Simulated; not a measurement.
B2Cl2: results and run times by method

B2Cl2 has 4 atoms, and is taken here as neutral and with spin multiplicity 5, which need not be its ground state. A run at the CCSD(T)/def2-TZVPP level (146 basis functions) needed 26 s, on 2 threads of an AMD EPYC 9R45 (Zen 5), building on an earlier run. Every run below took under a minute.

Neighbour distances: B–Cl 1.69 Å, B–B 1.52 Å. No bond of normal length joins B2Cl and Cl, which come within 3.80 Å. Single points, run with an electronic-structure code. Settings: unrestricted; no search from other starts; started from an earlier run. Each one ran with 2 threads of an AMD EPYC 9R45 (Zen 5).

Method      Basis                       Energy (hartree)  Correlation energy (hartree)  Wall time  Notes
LDA         def2-TZVP (136 functions)   −966.36737        –                             1.0 s
PBE-D4      def2-TZVP (136 functions)   −969.47069        –                             1.9 s
r²SCAN-D4   def2-TZVP (136 functions)   −969.84010        –                             3.7 s
HF          def2-TZVP (136 functions)   −968.26589        –                             4.7 s
B3LYP-D4    def2-TZVP (136 functions)   −969.96473        –                             2.2 s
PBE0-D4     def2-TZVP (136 functions)   −969.55584        –                             2.7 s
r²SCAN0-D4  def2-TZVP (136 functions)   −969.83244        –                             4.2 s
B2PLYP      def2-TZVP (136 functions)   −969.61066        –                             5.5 s      12 frozen orbitals
MP2         def2-TZVP (136 functions)   −968.72639        −0.46050                      3.1 s      12 frozen orbitals
RPA@PBE     def2-TZVP (136 functions)   −969.07097        −0.84283                      3.5 s      12 frozen orbitals
CCSD(T)     def2-TZVPP (146 functions)  −968.81006        −0.54411                      26 s       12 frozen orbitals

No ratio to PBE-D4/def2-TZVP is drawn for the higher levels, because of different settings or a start from an earlier run.

The CCSD(T)/def2-TZVPP run was launched with:
    dft run in.yaml --threads 2 --pin off --events-out ev --progress --plain --max-ram 4352MiB

Times are wall-clock times, each measured once on a shared host, where other jobs can slow it. The program was a development build of December 2026, and later builds may differ in speed. The results hold for the settings shown, and need not be converged.
